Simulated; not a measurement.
# ZnNH2OF at 2 levels of theory: results, times and hardware

ZnNH2OF (SMILES N=[O+][ZnH-][F]) has 6 atoms, and is taken here as neutral and with spin multiplicity 1. A run at the r²SCAN-D4/def2-SVP level (83 basis functions) took 2.2 s, on 1 thread of an Arm Neoverse V1.

Neighbour distances include: Zn–F 1.72 Å, Zn–O 2.21 Å, N–O 1.20 Å, Zn–H 1.44 Å. Single points, run with an electronic-structure code. Each one ran with 1 thread of an Arm Neoverse V1.
- r²SCAN-D4 (def2-SVP, 83 functions; no search from other starts): 2.2 s; energy −2009.77371 hartree
- HF (STO-3G, 35 functions): 0.89 s; energy −1983.86327 hartree

No ratio is drawn from the two times, since the runs differ in settings.

The r²SCAN-D4/def2-SVP run was launched with `dft run input.yaml --threads 1 --pin off --max-ram 2610MiB --events-out events.jsonl --progress --plain --runs-dir runs`.

Each time is the wall time of a single run on a host shared with other jobs, which makes it rough. The program was a development build of December 2026, and later builds may differ in speed. Unless noted, its times include a search for a lower state from other starts. Results belong to these settings; their convergence is not shown here.
